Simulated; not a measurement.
What PBEsol and r²SCAN cost for NbSb

The system is a crystal of composition NbSb. A relaxation of cell and atoms at the r²SCAN level (2 atoms, 10×10×10 k mesh) took 27 s, on 2 threads of an Arm Neoverse V1, building on an earlier run. Every run below took under a minute.

Starting cell: 2 atoms, space group Fm-3m, edges of 4.229 Å, angles of 60°, 26.73 Å³ per atom. Relaxation of cell and atoms, computed with an electronic-structure code. Further output: DOS, Bader charges, populations and fields on a grid. Settings: plane waves to 500 eV with PAW; a 10×10×10 k mesh; no spin polarisation; started from an earlier run. r²SCAN took 27 s on 2 threads of an Arm Neoverse V1. Result: relaxed volume 22.40 Å³/atom, no gap.

Starting cell: 2 atoms, space group Fm-3m, edges of 4.000 Å, angles of 60°, 22.62 Å³ per atom. Relaxation of cell and atoms, run with an electronic-structure code. Settings: plane waves to 420 eV with PAW; a 12×12×12 k mesh; no spin polarisation. PBEsol took 13 s on 1 thread of an AMD EPYC 7R43 (Zen 3). Result: relaxed volume 21.75 Å³/atom, no gap.

The r²SCAN run was launched with:
    dft run input.yaml --threads 2 --pin off --max-ram 3584MiB --backend cpu --events-out ev --progress --plain --runs-dir out

Times are wall-clock times, each measured once on a shared host, where other jobs can slow it. The program was a development build of December 2026, and later builds may differ in speed. Results belong to these settings; their convergence is not shown here.
